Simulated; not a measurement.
What PBE and RPA@PBE cost for Li9O5

Li9O5 has 14 atoms, and is taken here as neutral and with spin multiplicity 2. A run at the RPA@PBE/def2-TZVP level (281 basis functions) needed 26 s, on 4 threads of an Arm Neoverse V2, building on an earlier run. Every run below took under five minutes.

Neighbour distances: Li–O 1.78 to 2.31 Å, Li–Li 2.25 to 3.14 Å. Single points, computed with an electronic-structure code. Settings: def2-TZVP (281 functions); unrestricted; no search from other starts; started from an earlier run. Each one ran with 4 threads of an Arm Neoverse V2.

Method        Energy (hartree)  Correlation energy (hartree)  Dipole (D)  Wall time  Notes
PBE-D4        −443.93453        –                             0.20        9.0 s      also forces
r²SCAN-D4     −444.29212        –                             –           19 s
CAM-B3LYP-D4  −444.29886        –                             –           60 s
LC-ωPBE       −444.11057        –                             –           33 s
PBE0-D4       −443.91314        –                             –           18 s
B2PLYP        −444.21584        –                             –           52 s       5 frozen orbitals
MP2           −443.57022        −1.61613                      –           18 s       5 frozen orbitals
RPA@PBE       −444.48431        −2.67862                      –           26 s       5 frozen orbitals

No ratio to PBE-D4 is drawn for the higher levels, since the runs differ in settings.

The RPA@PBE run was launched with:
    dft run in.yaml --threads 4 --pin off --events-out ev --progress --plain --max-ram 4787MiB

Each time is the wall time of a single run on a shared host, where other jobs can slow it. The times of the program are those of a development build of December 2026. The results hold for the settings shown, and need not be converged.
